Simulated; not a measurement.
What PBE and CCSD(T) cost for GeS3

GeS3 has 4 atoms, and is taken here with a charge of −1 and with spin multiplicity 2. A run at the CCSD(T)/def2-SVPD level (119 basis functions) finished in 29 s, on 4 threads of an Arm Neoverse V1, building on an earlier run. Every run below took under a minute.

Neighbour distances: Ge–S 2.07 to 2.14 Å. Single points, run with an electronic-structure code. Settings: unrestricted; no search from other starts. Each run used 4 threads of an Arm Neoverse V1.

Method     Basis                       Energy (hartree)  Correlation energy (hartree)  Wall time  Notes
PBE-D4     def2-TZVPD (192 functions)  −3270.96229       –                             3.3 s      started from an earlier run
B97M-V     def2-TZVPD (192 functions)  −3271.07587       –                             11 s       started from an earlier run
r²SCAN-D4  def2-TZVPD (192 functions)  −3271.68609       –                             8.5 s      started from an earlier run
HF         6-31G (66 functions)        −3267.61332       –                             0.90 s
BHLYP-D4   def2-TZVPD (192 functions)  −3271.74352       –                             15 s       started from an earlier run
HSE06-D4   def2-TZVPD (192 functions)  −3271.07643       –                             6.0 s      started from an earlier run
ωB97X-V    def2-TZVPD (192 functions)  −3271.37684       –                             31 s       started from an earlier run
B2PLYP     def2-TZVPD (192 functions)  −3271.02124       –                             11 s       24 frozen orbitals; started from an earlier run
MP2        def2-TZVPD (192 functions)  −3268.85669       −0.73178                      6.0 s      24 frozen orbitals; started from an earlier run
RPA@PBE    def2-TZVPD (192 functions)  −3269.25123       −1.20705                      5.5 s      24 frozen orbitals; started from an earlier run
CCSD(T)    def2-SVPD (119 functions)   −3268.14425       −0.67805                      29 s       24 frozen orbitals; started from an earlier run

No ratio to PBE-D4/def2-TZVPD is drawn for the higher levels, because of different settings or a start from an earlier run.

The CCSD(T)/def2-SVPD run was launched with:
    dft run in.yaml --threads 4 --pin off --events-out ev --progress --plain --max-ram 3916MiB

Each time is the wall time of a single run on a shared host, where other jobs can slow it. The times of the program are those of a development build of December 2026. Results belong to these settings; their convergence is not shown here.
